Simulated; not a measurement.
How long does CCSD(T) take for C3H7NOSe?

C3H7NOSe (SMILES C[Se]CC(N)=O) has 13 atoms, and is taken here as neutral and with spin multiplicity 1. A run at the CCSD(T)/def2-SVP level (137 basis functions) needed 26 s, on 4 threads of an Arm Neoverse V1. Every run below took under a minute.

Neighbour distances include: C–Se 1.96 to 1.97 Å, C–O 1.22 Å, C–N 1.36 Å, C–C 1.53 Å. Single points, run with an electronic-structure code. Each run used 4 threads of an Arm Neoverse V1.

Method   Basis                       Energy (hartree)  Correlation energy (hartree)  Wall time  Notes
MP2      def2-TZVPP (301 functions)  −2648.17289       −1.22251                      7.2 s      14 frozen orbitals
CCSD(T)  def2-SVP (137 functions)    −2647.43949       −1.07581                      26 s       14 frozen orbitals

No cost ratio is given, since the runs differ in settings.

Another geometry was used too. Neighbour distances include: C–Se 1.95 to 1.98 Å, C–O 1.21 Å, C–N 1.35 Å, C–C 1.51 Å. Single point, run with an electronic-structure code. Settings: def2-SVP (137 functions); no search from other starts. r²SCAN-D4 took 1.8 s on 4 threads of an Arm Neoverse V1. Result: energy −2649.45748 hartree.

The CCSD(T)/def2-SVP run was launched with:
    dft run input.yaml --threads 4 --pin off --max-ram 7830MiB --events-out events.jsonl --progress --plain --runs-dir runs

Times are wall-clock times, each measured once on a shared host, where other jobs can slow it. The program was a development build of December 2026, and later builds may differ in speed. Unless noted, its times include a search for a lower state from other starts. Results belong to these settings; their convergence is not shown here.
